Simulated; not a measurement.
C4H6FNSi at 3 levels of theory: results, times and hardware

C4H6FNSi (SMILES NC1=CC=C[SiH]1F) has 13 atoms, and is taken here as neutral and with spin multiplicity 1. A run at the CCSD(T)/def2-SVP level (132 basis functions) took 33 s, on 2 threads of an Intel Xeon Platinum 8375C (Ice Lake). Every run below took under a minute.

Neighbour distances include: Si–F 1.64 Å, Si–C 1.85 to 1.90 Å, C–N 1.37 Å, C–C 1.36 to 1.47 Å. Single points, run with an electronic-structure code. Hardware for each run: 2 threads of an Intel Xeon Platinum 8375C (Ice Lake).

Method   Basis                       Energy (hartree)  Correlation energy (hartree)  Wall time  Notes
MP2      def2-TZVPP (312 functions)  −599.15820        −1.20287                      24 s       11 frozen orbitals
CCSD(T)  def2-SVP (132 functions)    −598.53111        −1.04612                      33 s       11 frozen orbitals

No ratio is drawn from the two times, since the runs differ in settings.

Another geometry was used too. Neighbour distances include: Si–F 1.62 Å, Si–C 1.87 to 1.91 Å, C–N 1.36 Å, C–C 1.35 to 1.44 Å. Single point, run with an electronic-structure code. Settings: def2-SVP (132 functions); no search from other starts. r²SCAN-D4 took 3.3 s on 2 threads of an Intel Xeon Platinum 8375C (Ice Lake). Result: energy −599.63450 hartree, HOMO–LUMO gap 2.55 eV.

The CCSD(T)/def2-SVP run was launched with:
    dft run input.yaml --threads 2 --pin off --max-ram 5220MiB --events-out events.jsonl --progress --plain --runs-dir runs

Times are wall-clock times, each measured once on a host shared with other jobs, which makes it rough. The times of the program are those of a development build of December 2026. Unless noted, its times include a search for a lower state from other starts. Results belong to these settings; their convergence is not shown here.
